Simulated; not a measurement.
# C6H7F at 4 levels of theory: results, times and hardware

C6H7F (SMILES C#CC1CCC1F) has 14 atoms, and is taken here as neutral and with spin multiplicity 1. A run at the CCSD(T)/def2-SVP level (133 basis functions) took 73 s, on 2 threads of an AMD EPYC (Zen 3). Every run below took under five minutes.

Neighbour distances: C–F 1.37 Å, C–C 1.21 to 1.56 Å, C–H 1.07 to 1.10 Å. Single points, computed with an electronic-structure code. Each run used 2 threads of an AMD EPYC (Zen 3).
- PBE0 (def2-SVPD, 199 functions; also forces): 18 s; energy −331.99380 hartree, HOMO–LUMO gap 8.32 eV, dipole 1.90 D
- MP2 (def2-TZVPP, 315 functions; 7 frozen orbitals): 27 s; energy −331.96973 hartree, correlation energy −1.21513 hartree
- CCSD(T) (def2-SVP, 133 functions; 7 frozen orbitals): 73 s; energy −331.44466 hartree, correlation energy −1.06996 hartree

No ratio to PBE0/def2-SVPD is drawn for MP2/def2-TZVPP or CCSD(T)/def2-SVP, since the runs differ in settings.

Another geometry was used too. Neighbour distances: C–F 1.37 Å, C–C 1.20 to 1.55 Å, C–H 1.05 to 1.09 Å. Single point, computed with an electronic-structure code. Settings: def2-SVP (133 functions); no search from other starts. r²SCAN-D4 took 6.0 s on 2 threads of an AMD EPYC (Zen 3). Result: energy −332.15491 hartree, HOMO–LUMO gap 7.01 eV.

The CCSD(T)/def2-SVP run was launched with `dft run input.yaml --threads 2 --pin off --max-ram 5220MiB --events-out events.jsonl --progress --plain --runs-dir runs`.

Each time is the wall time of a single run on a host shared with other jobs, which makes it rough. The program was a development build of December 2026, and later builds may differ in speed. Unless noted, its times include a search for a lower state from other starts. The results hold for the settings shown, and need not be converged.
